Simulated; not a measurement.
Si2H6ClF: results and run times by method

Si2H6ClF has 10 atoms, and is taken here as neutral and with spin multiplicity 1. A run at the CCSD(T)/def2-TZVPP level (241 basis functions) finished in 95 s, on 4 threads of an Arm Neoverse V1. Every run below took under five minutes.

Neighbour distances: Si–Cl 2.07 Å, Si–Si 2.34 Å, Si–H 1.48 to 1.50 Å, F–H 0.93 Å. No bond of normal length joins Si2H5Cl and HF, which come within 1.81 Å. The geometry need not be a minimum. Single points, run with an electronic-structure code. Hardware for each run: 4 threads of an Arm Neoverse V1.

Method     Basis                       Energy (hartree)  Correlation energy (hartree)  HOMO–LUMO gap (eV)  Wall time  Notes
BLYP-D4    def2-TZVPP (241 functions)  −1142.73959       –                             –                   1.9 s
PBE-D4     def2-TZVPP (241 functions)  −1142.16564       –                             –                   1.8 s
B97M-V     def2-TZVPP (241 functions)  −1142.44972       –                             –                   9.0 s
r²SCAN-D4  def2-TZVPP (241 functions)  −1142.62752       –                             –                   3.8 s
HF         STO-3G (38 functions)       −1127.32523       –                             –                   0.10 s
B3LYP-D4   def2-TZVPP (241 functions)  −1142.83181       –                             –                   2.4 s
PBE0-D4    def2-TZVPP (241 functions)  −1142.26505       –                             7.81                2.8 s
ωB97M-V    def2-TZVPP (241 functions)  −1142.64369       –                             –                   8.5 s
B2PLYP     def2-TZVPP (241 functions)  −1142.32299       –                             –                   4.3 s      16 frozen orbitals
MP2        def2-QZVPP (447 functions)  −1141.23664       −0.78320                      –                   16 s       16 frozen orbitals
RPA@PBE    def2-TZVPP (241 functions)  −1141.59864       −1.23903                      –                   4.2 s      16 frozen orbitals
CCSD(T)    def2-TZVPP (241 functions)  −1141.22119       −0.80320                      –                   95 s       16 frozen orbitals

At the same numerical settings on the same kind of machine, B2PLYP/def2-TZVPP took about 2.4 times as long as PBE-D4/def2-TZVPP, RPA@PBE/def2-TZVPP about 2.4 times and CCSD(T)/def2-TZVPP about 54 times. No ratio to PBE-D4/def2-TZVPP is drawn for MP2/def2-QZVPP, since the runs differ in settings.

The CCSD(T)/def2-TZVPP run was launched with:
    dft run in.yaml --threads 4 --pin off --events-out ev --progress --plain --max-ram 9574MiB

Times are wall-clock times, each measured once on a host shared with other jobs, which makes it rough. The times of the program are those of a development build of December 2026. Unless noted, its times include a search for a lower state from other starts. Results belong to these settings; their convergence is not shown here.
